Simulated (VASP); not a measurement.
The cost of calculations on Sr2ZnBi2

The system is a crystal of composition Sr2ZnBi2. A run at the r²SCAN level (5 atoms, 6×6×3 k mesh) took 5.6 min in VASP, with 1 MPI rank on an Intel Xeon Platinum 8259CL (Cascade Lake). Every run below took under ten minutes.

Cell: 5 atoms, space group P-6m2, edges of 4.837, 4.837 and 8.837 Å, angles of 90°, 90° and 120°, 35.81 Å³ per atom. Single points with forces and stress, computed with VASP 6.6.1. Settings: no spin polarisation.

Method  Basis                          k mesh  Gap (eV)  Pressure (GPa)  Largest force (eV/Å)  Wall time  Hardware
LDA     PAW (Bi_d, Sr_sv, Zn), 520 eV  6×6×3   none      −3.1            0.098                 1.7 min    1 MPI rank, Intel Xeon Platinum 8259CL (Cascade Lake)
PBE     PAW (Bi_d, Sr_sv, Zn), 500 eV  9×9×4   none      −0.3            0.108                 3.3 min    1 MPI rank, AMD EPYC 7R13 (Zen 3)
r²SCAN  PAW (Bi_d, Sr_sv, Zn), 520 eV  6×6×3   none      −1.0            0.045                 5.6 min    1 MPI rank, Intel Xeon Platinum 8259CL (Cascade Lake)

At the same numerical settings on the same kind of machine, r²SCAN took about 3.4 times as long as LDA. The time of r²SCAN includes a first step with PBE, which took 80 s.

Each step of the r²SCAN run was launched with:
    mpirun -np 1 vasp_std > vasp.out

Times are wall-clock times, each measured once on a host shared with other jobs, which makes it rough. The results hold for the settings shown, and need not be converged.
